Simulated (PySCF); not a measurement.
# How long does PBE0 take for AsO4?

AsO4 (SMILES O=[As]([O-])([O-])[O-]) has 5 atoms, and is taken here with a charge of −3 and with spin multiplicity 1. An NMR calculation at the PBE0/pcSseg-1 level (109 basis functions) needed 5.9 s in PySCF, on 1 thread of an Arm Neoverse V1. Every run below took under a minute.

Neighbour distances: As–O 1.73 Å. NMR calculations, run with PySCF 2.14.0 (with in-house routines). Settings: density fitting. Each one ran with 1 thread of an Arm Neoverse V1.
- KT3 (pcSseg-2, 207 functions): 26 s; HOMO–LUMO gap 5.55 eV
- PBE0 (pcSseg-1, 109 functions; continuum solvent, cyclohexane): 5.9 s; HOMO–LUMO gap 8.26 eV

No cost ratio is given, since the runs differ in settings.

Each time is the wall time of a single run on a host shared with other jobs, which makes it rough. The results hold for the settings shown, and need not be converged.
